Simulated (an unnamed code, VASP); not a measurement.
What PBE and HSE06 cost for Mg2ZnP2

The system is a crystal of composition Mg2ZnP2. A run at the HSE06 level (5 atoms, 3×3×2 k mesh) needed 6.9 min in VASP, with 1 MPI rank on an AMD EPYC (Zen 5).

Cell: 5 atoms, space group P-3m1, edges of 4.036, 4.036 and 6.471 Å, angles of 90°, 90° and 120°, 18.26 Å³ per atom. Single points with forces and stress, computed with VASP 6.6.1. Settings: no spin polarisation. Hardware for each run: 1 MPI rank on an AMD EPYC (Zen 5).

Method  Basis                    k mesh   Gap (eV)  Pressure (GPa)  Largest force (eV/Å)  Wall time
PBE     PAW (Mg, P, Zn), 600 eV  10×10×5  0.35      3.3             0.725                 3.2 min
HSE06   PAW (Mg, P, Zn), 520 eV  3×3×2    0.77      2.3             0.804                 6.9 min

No cost ratio is given, since the runs differ in settings. The forces show that the atoms are well away from equilibrium. The time of HSE06 includes a first step with PBE, which took 9.2 s.

Starting cell: 5 atoms, space group P-3m1, edges of 4.109, 4.109 and 6.254 Å, angles of 90°, 90° and 120°, 18.28 Å³ per atom. Relaxation of cell and atoms, computed with the unnamed code. Further output: fields on a grid. Settings: plane waves to 500 eV with PAW; a 6×6×4 k mesh; no spin polarisation; r²SCAN+rVV10. Result: relaxed volume 18.49 Å³/atom, gap 0.41 eV.

Each step of the HSE06 run was launched with:
    mpirun -np 1 vasp_std > vasp.out

Times are wall-clock times, each measured once on a shared host, where other jobs can slow it. The unnamed code was a development build of December 2026. Gaps are read on the k mesh, which can miss the band edges. Results belong to these settings; their convergence is not shown here.
